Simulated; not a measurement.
Timings for Be8O8: PBE, RPA@PBE and more

Be8O8 has 16 atoms, and is taken here with a charge of +1 and with spin multiplicity 2. A run at the RPA@PBE/def2-SVP level (184 basis functions) took 14 s, on 4 threads of an Intel Xeon Platinum 8259CL (Cascade Lake), building on an earlier run.

Neighbour distances: Be–O 1.44 Å. Single points, computed with an electronic-structure code. Settings: unrestricted; no search from other starts. Each run used 4 threads of an Intel Xeon Platinum 8259CL (Cascade Lake).

Method     Basis                      Energy (hartree)  Correlation energy (hartree)  Wall time  Notes
PBE-D4     def2-SVP (184 functions)   −719.03475        –                             15 s       started from an earlier run
r²SCAN-D4  def2-TZVP (400 functions)  −720.40186        –                             53 s       started from an earlier run
HF         6-31G (144 functions)      −716.58109        –                             5.5 s
B3LYP-D4   6-31G (144 functions)      −720.44290        –                             13 s
PBE0-D4    def2-SVP (184 functions)   −719.01528        –                             15 s       started from an earlier run
PBE-QIDH   def2-TZVP (400 functions)  −719.77458        –                             97 s       8 frozen orbitals; started from an earlier run
MP2        def2-SVP (184 functions)   −717.72206        −1.62439                      9.0 s      8 frozen orbitals; started from an earlier run
RPA@PBE    def2-SVP (184 functions)   −718.44477        −2.51079                      14 s       8 frozen orbitals; started from an earlier run

At the same numerical settings on the same kind of machine, B3LYP-D4/6-31G took about 2.3 times as long as HF/6-31G. No ratio to HF/6-31G is drawn for the other higher levels, since the runs differ in settings.

The RPA@PBE/def2-SVP run was launched with:
    dft run in.yaml --threads 4 --pin off --events-out ev --progress --plain --max-ram 6963MiB

Times are wall-clock times, each measured once on a shared host, where other jobs can slow it. The times of the program are those of a development build of December 2026. The results hold for the settings shown, and need not be converged.
